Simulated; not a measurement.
# The cost of calculations on C2H7FInO

C2H7FInO (SMILES C[CH2][In]([OH2+])[F]) has 12 atoms, and is taken here with a charge of +1 and with spin multiplicity 3, which need not be its ground state. A run at the PBE0/def2-SVPD level (174 basis functions) took 13 s, on 2 threads of an Intel Xeon Platinum 8259CL (Cascade Lake). Every run below took under a minute.

Neighbour distances include: In–F 1.95 Å, In–O 2.28 Å, In–C 2.17 Å, C–C 1.52 Å. Single point, run with an electronic-structure code. Settings: def2-SVPD (174 functions); unrestricted; core potential. PBE0 took 13 s on 2 threads of an Intel Xeon Platinum 8259CL (Cascade Lake). Result: energy −444.80335 hartree.

Another geometry was used too. Neighbour distances include: In–F 2.00 Å, In–O 2.36 Å, In–C 2.43 Å, C–C 1.47 Å. Single point, run with an electronic-structure code. Settings: def2-SVP (117 functions); unrestricted; no search from other starts; core potential. r²SCAN-D4 took 3.9 s on 2 threads of an Intel Xeon Platinum 8259CL (Cascade Lake). Result: energy −445.03007 hartree.

The PBE0/def2-SVPD run was launched with `dft run input.yaml --threads 2 --pin off --max-ram 4350MiB --events-out events.jsonl --progress --plain --runs-dir runs`.

Each time is the wall time of a single run on a shared host, where other jobs can slow it. The times of the program are those of a development build of December 2026. Unless noted, its times include a search for a lower state from other starts. Results belong to these settings; their convergence is not shown here.
